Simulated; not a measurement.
# Ga2Si2 at 3 levels of theory: results, times and hardware

Ga2Si2 (SMILES [Ga][Ga]1[Si]=[Si+]1) has 4 atoms, and is taken here with a charge of +1 and with spin multiplicity 2. A run at the CCSD(T)/def2-SVP level (100 basis functions) finished in 35 s, on 2 threads of an Intel Xeon 6975P-C (Granite Rapids). Every run below took under five minutes.

Neighbour distances: Ga–Ga 2.94 Å, Ga–Si 2.55 Å, Si–Si 2.14 Å. Single points, computed with an electronic-structure code. Settings: unrestricted. Each run used 2 threads of an Intel Xeon 6975P-C (Granite Rapids).
- PBE0 (def2-TZVPD, 194 functions; also forces): 34 s; energy −4427.65065 hartree
- MP2 (def2-TZVPP, 180 functions; 28 frozen orbitals): 83 s; energy −4424.64925 hartree, correlation energy −0.56382 hartree
- CCSD(T) (def2-SVP, 100 functions; 28 frozen orbitals): 35 s; energy −4423.95816 hartree, correlation energy −0.57308 hartree

No ratio to PBE0/def2-TZVPD is drawn for MP2/def2-TZVPP or CCSD(T)/def2-SVP, since the runs differ in settings. ⟨S²⟩ of the unrestricted determinant reaches 1.42, against 0.75 for a pure spin state. The T1 diagnostic reaches 0.054, so coupled cluster is less dependable here than usual.

The CCSD(T)/def2-SVP run was launched with `dft run input.yaml --threads 2 --pin off --max-ram 4350MiB --events-out events.jsonl --progress --plain --runs-dir runs`.

Times are wall-clock times, each measured once on a host shared with other jobs, which makes it rough. The times of the program are those of a development build of December 2026. Unless noted, its times include a search for a lower state from other starts. Results belong to these settings; their convergence is not shown here.
